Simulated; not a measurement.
# How long does PBE0 take for C2HF3Sn?

C2HF3Sn (SMILES C#[C][Sn]([F])([F])[F]) has 7 atoms, and is taken here as neutral and with spin multiplicity 3, which need not be its ground state. A run at the PBE0/def2-TZVPD level (259 basis functions) took 4.2 min, on 2 threads of an Arm Neoverse V2. Every run below took under five minutes.

Neighbour distances: Sn–F 1.91 Å, Sn–C 2.04 Å, C–C 1.21 Å, C–H 1.08 Å. Single point, computed with an electronic-structure code. Settings: def2-TZVPD (259 functions); unrestricted; core potential. PBE0 took 4.2 min on 2 threads of an Arm Neoverse V2. Result: energy −590.26960 hartree.

Another geometry was used too. Neighbour distances: Sn–F 1.93 Å, Sn–C 2.08 Å, C–C 1.20 Å, C–H 1.06 Å. Single point, computed with an electronic-structure code. Settings: def2-SVP (101 functions); unrestricted; no search from other starts; core potential. r²SCAN-D4 took 59 s on 2 threads of an Arm Neoverse V2. Result: energy −590.05704 hartree.

The PBE0/def2-TZVPD run was launched with `dft run input.yaml --threads 2 --pin off --max-ram 5220MiB --events-out events.jsonl --progress --plain --runs-dir runs`.

Times are wall-clock times, each measured once on a host shared with other jobs, which makes it rough. The program was a development build of December 2026, and later builds may differ in speed. Unless noted, its times include a search for a lower state from other starts. Results belong to these settings; their convergence is not shown here.
